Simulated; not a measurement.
# What PBE and PBE0 cost for SnHBr3

SnHBr3 has 5 atoms, and is taken here with a charge of +1 and with spin multiplicity 2. A run at the PBE0-D4/def2-TZVP level (200 basis functions) took 15 s, on 4 threads of an Arm Neoverse V2, building on an earlier run. Every run below took under a minute.

Neighbour distances: Sn–Br 2.47 Å, Sn–H 1.70 Å. Single points, run with an electronic-structure code. Settings: def2-TZVP (200 functions); unrestricted; no search from other starts; core potential; started from an earlier run. Hardware for each run: 4 threads of an Arm Neoverse V2.

| Method | Energy (hartree) | Wall time |
| --- | --- | --- |
| PBE-D4 | −7935.98847 | 12 s |
| r²SCAN-D4 | −7937.17554 | 32 s |
| PBE0-D4 | −7936.24644 | 15 s |

No ratio to PBE-D4 is drawn for r²SCAN-D4 or PBE0-D4, because of a start from an earlier run.

The PBE0-D4 run was launched with `dft run in.yaml --threads 4 --pin off --events-out ev --progress --plain --max-ram 3916MiB`.

Times are wall-clock times, each measured once on a host shared with other jobs, which makes it rough. The program was a development build of December 2026, and later builds may differ in speed. The results hold for the settings shown, and need not be converged.
